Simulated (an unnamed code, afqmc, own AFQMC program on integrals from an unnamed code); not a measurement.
# MoH2O2ClF3 at 11 levels of theory: results, times and hardware

MoH2O2ClF3 (SMILES [OH][Mo]([OH])([F])([F])([F])[Cl]) has 9 atoms, and is taken here as neutral and with spin multiplicity 1. A run at the CCSD(T)/def2-TZVPP level (281 basis functions) finished in 34 s in the unnamed code, on one NVIDIA H100 GPU and 2 threads of an AMD EPYC 7R13 (Zen 3).

Neighbour distances: Mo–Cl 2.28 Å, Mo–F 1.83 to 1.86 Å, Mo–O 1.83 to 1.85 Å, O–H 0.96 Å. Single points, run with the unnamed code. Settings: core potential. Each one ran with one NVIDIA H100 GPU and 2 threads of an AMD EPYC 7R13 (Zen 3).

| Method | Basis | Energy (hartree) | Correlation energy (hartree) | HOMO–LUMO gap (eV) | Dipole (D) | Wall time | Notes |
| --- | --- | --- | --- | --- | --- | --- | --- |
| PBE-D4 | def2-TZVPP (281 functions) | −979.46934 | – | 2.83 | 2.66 | 16 s | also forces |
| r²SCAN-D4 | def2-TZVPP (281 functions) | −979.86909 | – | 3.09 | 2.74 | 12 s | also forces |
| PBE0-D4 | def2-TZVPP (281 functions) | −979.40903 | – | 4.78 | – | 11 s |  |
| ωB97M-V | def2-TZVPP (281 functions) | −979.77056 | – | 9.03 | 2.83 | 19 s | also forces |
| ωB97X-V | def2-TZVPP (281 functions) | −979.73455 | – | 9.16 | – | 19 s |  |
| B2PLYP | def2-TZVPP (281 functions) | −979.55409 | – | – | – | 16 s | 10 frozen orbitals |
| MP2 | def2-QZVPP (496 functions) | −978.81149 | −2.22897 | – | – | 14 s | 10 frozen orbitals |
| CCSD(T) | def2-TZVPP (281 functions) | −978.64049 | −2.09849 | – | – | 34 s | 10 frozen orbitals |

No ratio to PBE-D4/def2-TZVPP is drawn for the higher levels, because of different settings or a GPU on a shared host.

Another geometry was used too. Neighbour distances: Mo–Cl 2.27 Å, Mo–F 1.84 to 1.87 Å, Mo–O 1.83 to 1.85 Å, O–H 0.96 Å. Single points, computed with the unnamed code. Settings: def2-TZVPP (281 functions); core potential. Each one ran with 8 threads of an Intel Xeon at 2.5 GHz.

| Method | Energy (hartree) | Correlation energy (hartree) | HOMO–LUMO gap (eV) | Wall time | Notes |
| --- | --- | --- | --- | --- | --- |
| LDA | −975.50332 | – | 2.80 | 9.6 s |  |
| RPA@PBE | −979.40293 | −3.00646 | – | 22 s | 10 frozen orbitals |

No ratio is drawn from the two times, because of possibly different loads on the hosts.

Another geometry was used too. Neighbour distances: Mo–Cl 2.29 Å, Mo–F 1.84 to 1.86 Å, Mo–O 1.82 to 1.84 Å, O–H 0.97 Å. Single point, computed with afqmc (an in-house AFQMC program). Settings: def2-SVP (129 functions); 48 correlated electrons; integrals made beforehand. AFQMC/CISD (phaseless, with the CISD trial state; statistical error 1.20 millihartree) result: energy −977.16818 hartree.

The CCSD(T)/def2-TZVPP run was launched with `dft run in.yaml --threads 2 --pin off --events-out ev --progress --plain --max-ram 32768MiB --backend cuda --devices 0, --max-vram 18GiB`.

Times are wall-clock times, each measured once on a shared host, where other jobs can slow it. Other jobs may have used the GPU too. The times of the unnamed code are those of a development build of December 2026. Unless noted, its times include a search for a lower state from other starts. Results belong to these settings; their convergence is not shown here.
